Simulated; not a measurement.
# SnGeSiH6: results and run times by method

SnGeSiH6 (SMILES [GeH3][SiH]=[SnH2]) has 9 atoms, and is taken here as neutral and with spin multiplicity 1. A run at the r²SCAN-D4/def2-SVP level (106 basis functions) needed 2.3 s, on 2 threads of an AMD EPYC 7R43 (Zen 3). Every run below took under ten seconds.

Neighbour distances include: Sn–Si 2.57 Å, Ge–Si 2.38 Å, Sn–H 1.79 to 1.83 Å, Ge–H 1.50 Å. Single points, run with an electronic-structure code. Each one ran with 2 threads of an AMD EPYC 7R43 (Zen 3).

| Method | Basis | Energy (hartree) | HOMO–LUMO gap (eV) | Wall time | Notes |
| --- | --- | --- | --- | --- | --- |
| r²SCAN-D4 | def2-SVP (106 functions) | −2584.00830 | 1.80 | 2.3 s | no search from other starts; core potential |
| HF | STO-3G (60 functions) | −8304.04816 | – | 0.75 s |  |

No ratio is drawn from the two times, since the runs differ in settings.

The r²SCAN-D4/def2-SVP run was launched with `dft run input.yaml --threads 2 --pin off --max-ram 4350MiB --events-out events.jsonl --progress --plain --runs-dir runs`.

Times are wall-clock times, each measured once on a host shared with other jobs, which makes it rough. The times of the program are those of a development build of December 2026. Unless noted, its times include a search for a lower state from other starts. Results belong to these settings; their convergence is not shown here.
